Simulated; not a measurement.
# Timings for CH2FSe: r²SCAN, CCSD(T) and more

CH2FSe (SMILES C=[Se+]F) has 5 atoms, and is taken here with a charge of +1 and with spin multiplicity 1. A run at the CCSD(T)/def2-TZVPP level (138 basis functions) needed 14 s, on 1 thread of an AMD EPYC 9R45 (Zen 5).

Neighbour distances: Se–F 1.74 Å, C–Se 1.72 Å, C–H 1.08 to 1.09 Å. Single points, computed with an electronic-structure code. Each run used 1 thread of an AMD EPYC 9R45 (Zen 5).

| Method | Basis | Energy (hartree) | Wall time | Notes |
| --- | --- | --- | --- | --- |
| r²SCAN-D4 | def2-SVP (70 functions) | −2539.85786 | 0.54 s | no search from other starts |
| HF | STO-3G (30 functions) | −2509.84082 | 0.10 s |  |

No ratio is drawn from the two times, since the runs differ in settings.

Another geometry was used too. Neighbour distances: Se–F 1.71 Å, C–Se 1.73 Å, C–H 1.10 Å. Single point, run with an electronic-structure code. Settings: def2-TZVPP (138 functions). CCSD(T) (11 frozen orbitals) took 14 s on 1 thread of an AMD EPYC 9R45 (Zen 5). Result: energy −2538.73612 hartree, correlation energy −0.71174 hartree.

The CCSD(T)/def2-TZVPP run was launched with `dft run input.yaml --threads 1 --pin off --max-ram 2610MiB --events-out events.jsonl --progress --plain --runs-dir runs`.

Times are wall-clock times, each measured once on a shared host, where other jobs can slow it. The times of the program are those of a development build of December 2026. Unless noted, its times include a search for a lower state from other starts. The results hold for the settings shown, and need not be converged.
